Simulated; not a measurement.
# CH5BN: results and run times by method

CH5BN has 8 atoms, and is taken here as neutral and with spin multiplicity 2. A run at the CCSD(T)/def2-TZVPP level (163 basis functions) needed 2.1 min, on 2 threads of an Arm Neoverse N1. Every run below took under five minutes.

Neighbour distances include: C–N 1.50 Å, B–C 1.42 Å, N–H 1.02 to 1.03 Å, C–H 1.09 Å. Single points, run with an electronic-structure code. Settings: def2-TZVPP (163 functions); unrestricted. Hardware for each run: 2 threads of an Arm Neoverse N1.
- PBE-D4: 3.8 s; energy −120.46809 hartree
- r²SCAN-D4: 9.5 s; energy −120.55703 hartree
- B3LYP-D4: 4.5 s; energy −120.64653 hartree
- PBE0-D4: 4.8 s; energy −120.48193 hartree
- ωB97M-V: 17 s; energy −120.56184 hartree
- CCSD(T) (3 frozen orbitals): 2.1 min; energy −120.35947 hartree, correlation energy −0.52927 hartree

No ratio to PBE-D4 is drawn for the higher levels, because of different settings or searches for a lower state.

The CCSD(T) run was launched with `dft run in.yaml --threads 2 --pin off --events-out ev --progress --plain --max-ram 4352MiB`.

Each time is the wall time of a single run on a host shared with other jobs, which makes it rough. The times of the program are those of a development build of December 2026. Unless noted, its times include a search for a lower state from other starts. Results belong to these settings; their convergence is not shown here.
